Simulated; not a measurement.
# Timings for HgCd3O4: PBE and r²SCAN

The system is a crystal of composition HgCd3O4. A run at the r²SCAN level (8 atoms, 12×12×12 k mesh) needed 1.9 min, on 4 threads of an Arm Neoverse V2. Every run below took under five minutes.

Cell: 8 atoms, space group I4/mmm, edges of 5.934 Å, angles of 132.6°, 132.6° and 69.3°, 13.91 Å³ per atom. Single points with forces and stress, computed with an electronic-structure code. Settings: no spin polarisation. Each one ran with 4 threads of an Arm Neoverse V2.

| Method | Basis | k mesh | Gap (eV) | Pressure (GPa) | Largest force (eV/Å) | Wall time | Notes |
| --- | --- | --- | --- | --- | --- | --- | --- |
| PBE | PAW, 420 eV | 6×6×6 | none | 0.0 | 0.010 | 2.8 s |  |
| r²SCAN | PAW, 500 eV | 12×12×12 | none | −5.1 | 0.031 | 1.9 min | also bands on a path, DOS, Bader charges, populations and fields on a grid |

No cost ratio is given, since the runs differ in settings.

The r²SCAN run was launched with `dft run input.yaml --threads 4 --pin off --max-ram 8192MiB --backend cpu --events-out ev --progress --plain --runs-dir out`.

Times are wall-clock times, each measured once on a host shared with other jobs, which makes it rough. The program was a development build of December 2026, and later builds may differ in speed. Results belong to these settings; their convergence is not shown here.
